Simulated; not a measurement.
# Timings for C2H7FGe: BLYP, CCSD(T) and more

C2H7FGe (SMILES C[CH](F)[GeH3]) has 11 atoms, and is taken here as neutral and with spin multiplicity 1. A run at the CCSD(T)/def2-TZVPP level (239 basis functions) needed 2.7 min, on 4 threads of an Arm Neoverse V2.

Neighbour distances include: Ge–C 1.98 Å, C–F 1.40 Å, C–C 1.51 Å, Ge–H 1.54 Å. Single points, computed with an electronic-structure code. Hardware for each run: 4 threads of an Arm Neoverse V2.

| Method | Basis | Energy (hartree) | Correlation energy (hartree) | HOMO–LUMO gap (eV) | Dipole (D) | Wall time | Notes |
| --- | --- | --- | --- | --- | --- | --- | --- |
| BLYP-D4 | def2-TZVPP (239 functions) | −2257.33592 | – | 6.65 | – | 2.2 s |  |
| revPBE-D4 | def2-TZVPP (239 functions) | −2257.12751 | – | 6.75 | – | 2.2 s |  |
| B97M-V | def2-TZVPP (239 functions) | −2256.90659 | – | 7.23 | – | 9.0 s |  |
| r²SCAN-D4 | def2-TZVPP (239 functions) | −2257.22680 | – | 7.44 | 1.62 | 4.9 s | also forces |
| BHLYP-D4 | def2-TZVPP (239 functions) | −2257.22497 | – | 10.85 | – | 3.7 s |  |
| HSE06-D4 | def2-TZVPP (239 functions) | −2256.86482 | – | 8.09 | – | 3.8 s |  |
| PBE0-D4 | def2-TZVPP (239 functions) | −2256.87421 | – | 8.86 | – | 3.5 s |  |
| B2PLYP | def2-TZVPP (239 functions) | −2256.82456 | – | – | – | 6.0 s | 12 frozen orbitals |
| MP2 | def2-QZVPP (470 functions) | −2255.89817 | −1.17598 | – | – | 31 s | 12 frozen orbitals |
| RPA@PBE | def2-TZVPP (239 functions) | −2256.01349 | −1.40425 | – | – | 4.3 s | 12 frozen orbitals |
| CCSD(T) | def2-TZVPP (239 functions) | −2255.60388 | −0.93199 | – | – | 2.7 min | 12 frozen orbitals |

With matching settings and hardware, B2PLYP/def2-TZVPP took about 2.7 times as long as BLYP-D4/def2-TZVPP, RPA@PBE/def2-TZVPP about 1.9 times and CCSD(T)/def2-TZVPP about 73 times. No ratio to BLYP-D4/def2-TZVPP is drawn for r²SCAN-D4/def2-TZVPP or MP2/def2-QZVPP, since the runs differ in settings.

The CCSD(T)/def2-TZVPP run was launched with `dft run in.yaml --threads 4 --pin off --events-out ev --progress --plain --max-ram 10444MiB`.

Each time is the wall time of a single run on a shared host, where other jobs can slow it. The times of the program are those of a development build of December 2026. Unless noted, its times include a search for a lower state from other starts. Results belong to these settings; their convergence is not shown here.
